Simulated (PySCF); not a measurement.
# C5H10NO6P at 3 levels of theory: results, times and hardware

C5H10NO6P (SMILES CC1(P(=O)(O)O)CC(O)N(O)C1=O) has 23 atoms, and is taken here as neutral and with spin multiplicity 1. An NMR calculation at the B3LYP/pcSseg-1 level (278 basis functions) took 86 s in PySCF, on 1 thread of an AMD EPYC 9R14 (Zen 4).

Neighbour distances include: P–O 1.47 to 1.59 Å, C–P 1.84 Å, N–O 1.39 Å, C–O 1.22 to 1.37 Å. NMR calculations, computed with PySCF 2.14.0 (with in-house routines). Settings: pcSseg-1 (278 functions); density fitting. Hardware for each run: 1 thread of an AMD EPYC 9R14 (Zen 4).
- PBE: 2.8 min; mean C shielding 109.5 ppm, mean H shielding 28.09 ppm, HOMO–LUMO gap 4.63 eV
- B3LYP: 86 s; mean C shielding 107.9 ppm, mean H shielding 28.24 ppm, HOMO–LUMO gap 6.55 eV
- PBE0: 69 s; mean C shielding 114.4 ppm, mean H shielding 28.13 ppm, HOMO–LUMO gap 7.04 eV

No ratio to PBE is drawn for B3LYP or PBE0, because of possibly different loads on the hosts. A busy host probably lengthened the runs of PBE and B3LYP.

Each time is the wall time of a single run on a host shared with other jobs, which makes it rough. The results hold for the settings shown, and need not be converged.
